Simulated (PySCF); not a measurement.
# What LDA and PBE0 cost for C4H13NSi2

C4H13NSi2 (SMILES [SiH3]CC1CN[SiH2]C1) has 20 atoms, and is taken here as neutral and with spin multiplicity 1. An NMR calculation at the PBE0/pcSseg-1 level (198 basis functions) needed 38 s in PySCF, on 1 thread of an Arm Neoverse V1. Every run below took under a minute.

Neighbour distances include: Si–N 1.71 Å, Si–C 1.90 Å, C–N 1.45 Å, C–C 1.52 to 1.53 Å. NMR calculations, run with PySCF 2.14.0 (with in-house routines). Settings: pcSseg-1 (198 functions); density fitting. Each one ran with 1 thread of an Arm Neoverse V1.

| Method | Mean C shielding (ppm) | Mean H shielding (ppm) | HOMO–LUMO gap (eV) | Wall time | Notes |
| --- | --- | --- | --- | --- | --- |
| LDA | 145.9 | 28.49 | 4.90 | 38 s |  |
| PBE0 | 153.0 | 29.18 | 7.27 | 38 s | also field gradients and fields on a grid |

No cost ratio is given, since the runs differ in settings.

Each time is the wall time of a single run on a host shared with other jobs, which makes it rough. The results hold for the settings shown, and need not be converged.
